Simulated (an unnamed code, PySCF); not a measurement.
# CH7NSSi at 13 levels of theory: results, times and hardware

CH7NSSi (SMILES CN[SiH2]S) has 11 atoms, and is taken here as neutral and with spin multiplicity 1. A run at the CCSD(T)/def2-TZVPP level (244 basis functions) finished in 51 s in the unnamed code, on 4 threads of an Intel Xeon Platinum 8488C (Sapphire Rapids).

Neighbour distances include: Si–S 2.14 Å, Si–N 1.70 Å, C–N 1.45 Å, S–H 1.34 Å. Single points, computed with the unnamed code. Each one ran with 4 threads of an Intel Xeon Platinum 8488C (Sapphire Rapids).

| Method | Basis | Energy (hartree) | Correlation energy (hartree) | HOMO–LUMO gap (eV) | Dipole (D) | Wall time | Notes |
| --- | --- | --- | --- | --- | --- | --- | --- |
| BLYP-D4 | def2-TZVPP (244 functions) | −784.82261 | – | 5.07 | – | 1.4 s |  |
| revPBE-D4 | def2-TZVPP (244 functions) | −784.71981 | – | 5.11 | – | 1.5 s |  |
| B97M-V | def2-TZVPP (244 functions) | −784.67724 | – | 5.64 | – | 4.6 s |  |
| r²SCAN-D4 | def2-TZVPP (244 functions) | −784.75138 | – | 5.70 | 1.63 | 2.6 s | also forces |
| HSE06-D4 | def2-TZVPP (244 functions) | −784.47119 | – | 6.53 | – | 2.0 s |  |
| LC-ωPBE | def2-TZVPP (244 functions) | −784.60264 | – | 12.25 | – | 1.7 s |  |
| PBE0-D4 | def2-TZVPP (244 functions) | −784.49141 | – | 7.31 | – | 1.9 s |  |
| PBE-QIDH | def2-TZVPP (244 functions) | −784.30341 | – | – | – | 3.2 s | 12 frozen orbitals |
| MP2 | def2-QZVPP (464 functions) | −783.74020 | −0.74566 | – | – | 13 s | 12 frozen orbitals |
| RPA@PBE | def2-TZVPP (244 functions) | −784.11175 | −1.19309 | – | – | 3.0 s | 12 frozen orbitals |
| CCSD(T) | def2-TZVPP (244 functions) | −783.74562 | −0.77652 | – | – | 51 s | 12 frozen orbitals |

On like hardware and at like settings, PBE-QIDH/def2-TZVPP took about 2.4 times as long as BLYP-D4/def2-TZVPP, RPA@PBE/def2-TZVPP about 2.2 times and CCSD(T)/def2-TZVPP about 37 times. No ratio to BLYP-D4/def2-TZVPP is drawn for r²SCAN-D4/def2-TZVPP or MP2/def2-QZVPP, since the runs differ in settings.

Another geometry was used too. Neighbour distances include: Si–S 2.15 Å, Si–N 1.72 Å, C–N 1.44 Å, S–H 1.35 Å. NMR calculations, run with PySCF 2.14.0 (with in-house routines). Settings: pcSseg-2 (256 functions); density fitting. Each one ran with 1 thread of an Arm Neoverse V1.

| Method | Mean C shielding (ppm) | Mean H shielding (ppm) | HOMO–LUMO gap (eV) |
| --- | --- | --- | --- |
| PBE | 145.6 | 28.30 | 5.03 |
| B3LYP | 146.2 | 28.64 | 6.66 |

The CCSD(T)/def2-TZVPP run was launched with `dft run in.yaml --threads 4 --pin off --events-out ev --progress --plain --max-ram 10444MiB`.

Times are wall-clock times, each measured once on a host shared with other jobs, which makes it rough. The unnamed code was a development build of December 2026, and later builds may differ in speed. Unless noted, its times include a search for a lower state from other starts. The results hold for the settings shown, and need not be converged.
